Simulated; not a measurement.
# C2H8O at 11 levels of theory: results, times and hardware

C2H8O (SMILES COC.[H][H]) has 11 atoms, and is taken here as neutral and with spin multiplicity 1. A run at the CCSD(T)/def2-TZVPPD level (250 basis functions) needed 23 s, on 4 threads of an Intel Xeon 6975P-C (Granite Rapids).

Neighbour distances: C–O 1.40 Å, C–H 1.09 to 1.10 Å, H–H 0.75 Å. No bond of normal length joins C2H6O and H2, which come within 3.01 Å. Single points, run with an electronic-structure code. Each run used 4 threads of an Intel Xeon 6975P-C (Granite Rapids).

| Method | Basis | Energy (hartree) | Correlation energy (hartree) | HOMO–LUMO gap (eV) | Wall time | Notes |
| --- | --- | --- | --- | --- | --- | --- |
| BLYP-D4 | def2-TZVPPD (250 functions) | −156.20628 | – | – | 0.85 s |  |
| PBE-D4 | def2-TZVPPD (250 functions) | −156.06219 | – | – | 0.85 s |  |
| B97M-V | def2-TZVPPD (250 functions) | −156.23666 | – | – | 2.5 s |  |
| r²SCAN-D4 | def2-TZVPPD (250 functions) | −156.16905 | – | – | 1.2 s |  |
| HF | STO-3G (23 functions) | −153.24753 | – | – | 0.10 s |  |
| B3LYP-D4 | def2-TZVPPD (250 functions) | −156.28362 | – | – | 1.1 s |  |
| PBE0-D4 | def2-TZVPPD (250 functions) | −156.07846 | – | 7.86 | 1.1 s |  |
| ωB97M-V | def2-TZVPPD (250 functions) | −156.17216 | – | – | 2.6 s |  |
| B2PLYP | def2-TZVPPD (250 functions) | −156.13080 | – | – | 2.1 s | 3 frozen orbitals |
| MP2 | def2-QZVPPD (456 functions) | −155.94596 | −0.67242 | – | 10 s | 3 frozen orbitals |
| CCSD(T) | def2-TZVPPD (250 functions) | −155.95825 | −0.69228 | – | 23 s | 3 frozen orbitals |

At the same numerical settings on the same kind of machine, ωB97M-V/def2-TZVPPD took about 1.1 times as long as B97M-V/def2-TZVPPD, B2PLYP/def2-TZVPPD about 0.86 times and CCSD(T)/def2-TZVPPD about 9.2 times. A ratio under one can come from fewer iterations or a quieter host. No ratio to B97M-V/def2-TZVPPD is drawn for MP2/def2-QZVPPD, since the runs differ in settings.

The CCSD(T)/def2-TZVPPD run was launched with `dft run in.yaml --threads 4 --pin off --events-out ev --progress --plain --max-ram 9574MiB`.

Times are wall-clock times, each measured once on a shared host, where other jobs can slow it. The times of the program are those of a development build of December 2026. Unless noted, its times include a search for a lower state from other starts. The results hold for the settings shown, and need not be converged.
